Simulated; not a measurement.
# The cost of calculations on ZnP2O

ZnP2O has 4 atoms, and is taken here as neutral and with spin multiplicity 1. A run at the CCSD(T)/def2-TZVP level (153 basis functions) took 83 s, on 1 thread of an Intel Xeon at 2.5 GHz (Skylake/Cascade Lake). Every run below took under five minutes.

Neighbour distances: Zn–P 2.34 to 2.56 Å, Zn–O 2.00 Å, P–P 2.09 Å, P–O 1.62 Å. Single points, computed with an electronic-structure code. Each one ran with 1 thread of an Intel Xeon at 2.5 GHz (Skylake/Cascade Lake).

| Method | Basis | Energy (hartree) | Correlation energy (hartree) | HOMO–LUMO gap (eV) | Dipole (D) | Wall time | Notes |
| --- | --- | --- | --- | --- | --- | --- | --- |
| PBE0 | def2-TZVPD (177 functions) | −2536.80621 | – | 3.50 | 3.22 | 22 s | also forces |
| CCSD(T) | def2-TZVP (153 functions) | −2535.35099 | −1.16729 | – | – | 83 s | 16 frozen orbitals |

No cost ratio is given, since the runs differ in settings.

Another geometry was used too. Neighbour distances: Zn–P 2.31 to 2.76 Å, Zn–O 2.08 Å, P–P 2.08 Å, P–O 1.52 Å. Single point, run with an electronic-structure code. Settings: def2-SVP (81 functions); no search from other starts. r²SCAN-D4 took 3.9 s on 1 thread of an Intel Xeon at 2.5 GHz (Skylake/Cascade Lake). Result: energy −2536.68712 hartree.

The CCSD(T)/def2-TZVP run was launched with `dft run input.yaml --threads 1 --pin off --max-ram 2610MiB --events-out events.jsonl --progress --plain --runs-dir runs`.

Each time is the wall time of a single run on a host shared with other jobs, which makes it rough. The program was a development build of December 2026, and later builds may differ in speed. Unless noted, its times include a search for a lower state from other starts. The results hold for the settings shown, and need not be converged.
